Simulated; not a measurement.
# LiBeH3: results and run times by method

The system is a crystal of composition LiBeH3. A run at the r²SCAN level (20 atoms, 5×5×6 k mesh) finished in 43 s, on 1 thread of an Arm Neoverse V2. Every run below took under a minute.

Cell: 20 atoms, space group C2/c, edges of 5.912, 5.912 and 4.692 Å, angles of 104°, 104° and 85.3°, 7.72 Å³ per atom. Single points with forces, stress, populations and field gradients, run with an electronic-structure code. Settings: a 5×5×6 k mesh; no spin polarisation. Hardware for each run: 1 thread of an Arm Neoverse V2.
- PBE (plane waves to 420 eV with PAW; also fields on a grid): 21 s; gap 4.46 eV, pressure 0.1 GPa, largest force 0.082 eV/Å
- r²SCAN (plane waves to 500 eV with PAW): 43 s; gap 5.00 eV, pressure −0.4 GPa, largest force 0.128 eV/Å

No ratio is drawn from the two times, since the runs differ in settings.

The r²SCAN run was launched with `dft run input.yaml --threads 1 --pin off --max-ram 2560MiB --backend cpu --events-out ev --progress --plain --runs-dir out`.

Times are wall-clock times, each measured once on a host shared with other jobs, which makes it rough. The program was a development build of December 2026, and later builds may differ in speed. Gaps are read on the k mesh, which can miss the band edges. Results belong to these settings; their convergence is not shown here.
